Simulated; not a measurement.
# Li8LaNb7O23: results and run times by method

The system is a supercell of composition Li8LaNb7O23. A run at the HSE06 level (39 atoms, 1×1×1 shifted k mesh) took 28 s, on 8 threads of an Intel Xeon Platinum 8488C (Sapphire Rapids), building on an earlier run. Every run below took under a minute.

Cell: 39 atoms, edges of 5.550, 11.101 and 11.101 Å, angles of 55.7°, 11.18 Å³ per atom. Single points with forces, computed with an electronic-structure code. Settings: a 1×1×1 shifted k mesh; no spin polarisation. Each one ran with 8 threads of an Intel Xeon Platinum 8488C (Sapphire Rapids).

| Method | Basis | Gap (eV) | Largest force (eV/Å) | Wall time | Notes |
| --- | --- | --- | --- | --- | --- |
| PBE | PAW (an earlier set), 550 eV | 3.47 | 0.039 | 4.5 s |  |
| r²SCAN | PAW (an earlier set), 500 eV | 3.86 | 0.286 | 4.7 s |  |
| HSE06 | PAW (an earlier set), 420 eV | 4.93 | 0.737 | 28 s | started from an earlier run; also populations and analysis of states |

No ratio to PBE is drawn for r²SCAN or HSE06, since the runs differ in settings.

The HSE06 run was launched with `dft run input.yaml --threads 8 --pin off --max-ram 18841MiB --backend cpu --events-out ev --progress --plain --runs-dir out`.

Each time is the wall time of a single run on a host shared with other jobs, which makes it rough. The times of the program are those of a development build of December 2026. Gaps lie between the cell's highest filled and lowest empty level on the k mesh. The 1×1×1 mesh is coarse, and a denser one would cost more. Results belong to these settings; their convergence is not shown here.
